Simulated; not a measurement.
# What PBEsol and r²SCAN cost for RuSb2

The system is a crystal of composition RuSb2. A relaxation of cell and atoms at the r²SCAN+rVV10 level (6 atoms, 4×4×4 k mesh) finished in 36 s, on 2 threads of an Arm Neoverse V2. Every run below took under a minute.

Starting cell: 6 atoms, space group Pn-3m, edges of 5.618 Å, angles of 90°, 29.55 Å³ per atom. Relaxation of cell and atoms, run with an electronic-structure code. Settings: plane waves to 500 eV with PAW; a 4×4×4 k mesh; no spin polarisation. r²SCAN+rVV10 took 36 s on 2 threads of an Arm Neoverse V2. Result: relaxed volume 29.76 Å³/atom, no gap.

Starting cell: 6 atoms, space group Pn-3m, edges of 5.053 Å, angles of 90°, 21.51 Å³ per atom. Relaxation of cell and atoms, computed with an electronic-structure code. Settings: plane waves to 420 eV with PAW; a 4×4×4 k mesh; no spin polarisation. PBEsol took 20 s on 2 threads of an Arm Neoverse V2. Result: relaxed volume 29.55 Å³/atom, no gap.

The r²SCAN+rVV10 run was launched with `dft run input.yaml --threads 2 --pin off --max-ram 2211MiB --backend cpu --events-out ev --progress --plain --runs-dir out`.

Times are wall-clock times, each measured once on a shared host, where other jobs can slow it. The times of the program are those of a development build of December 2026. The results hold for the settings shown, and need not be converged.
